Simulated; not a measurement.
# Timings for C16H16S3Se: PBE, RPA@PBE and more

C16H16S3Se (SMILES [SeH]CCCCc1ccc(-c2ccc(-c3cccs3)s2)s1) has 36 atoms, and is taken here as neutral and with spin multiplicity 1. A run at the RPA@PBE/def2-SVP level (390 basis functions) took 8.1 s, on one NVIDIA H100 GPU and 2 threads of an AMD EPYC 7R13 (Zen 3), building on an earlier run. Every run below took under a minute.

Neighbour distances include: C–Se 1.97 Å, C–S 1.72 to 1.75 Å, C–C 1.38 to 1.53 Å, Se–H 1.47 Å. Single points, run with an electronic-structure code. Settings: no search from other starts. Each run used one NVIDIA H100 GPU and 2 threads of an AMD EPYC 7R13 (Zen 3).

| Method | Basis | Energy (hartree) | Correlation energy (hartree) | HOMO–LUMO gap (eV) | Dipole (D) | Wall time | Notes |
| --- | --- | --- | --- | --- | --- | --- | --- |
| PBE-D4 | def2-SVP (390 functions) | −4212.73342 | – | 2.25 | – | 3.0 s | started from an earlier run |
| r²SCAN-D4 | def2-TZVP (751 functions) | −4215.28722 | – | 2.35 | 1.71 | 8.0 s | density fitting; started from an earlier run; also forces |
| HF | 6-31G (242 functions) | −4206.80135 | – | 8.34 | – | 3.2 s |  |
| B3LYP-D4 | 6-31G (242 functions) | −4214.92232 | – | 3.41 | – | 4.5 s |  |
| PBE0-D4 | def2-SVP (390 functions) | −4212.96584 | – | 3.70 | – | 5.5 s | started from an earlier run |
| ωB97M-V | def2-TZVP (751 functions) | −4215.26376 | – | 7.24 | – | 15 s | density fitting; started from an earlier run |
| MP2 | def2-SVP (390 functions) | −4209.23951 | −2.77872 | – | – | 5.5 s | 40 frozen orbitals; started from an earlier run |
| RPA@PBE | def2-SVP (390 functions) | −4210.62672 | −4.32126 | – | – | 8.1 s | 40 frozen orbitals; started from an earlier run |

No ratio to PBE-D4/def2-SVP is drawn for the higher levels, because of different settings or a start from an earlier run.

The RPA@PBE/def2-SVP run was launched with `dft run in.yaml --threads 2 --pin off --events-out ev --progress --plain --max-ram 22528MiB --backend cuda --devices 0, --max-vram 18GiB`.

Each time is the wall time of a single run on a shared host, where other jobs can slow it. Other jobs may have used the GPU too. The times of the program are those of a development build of December 2026. Results belong to these settings; their convergence is not shown here.
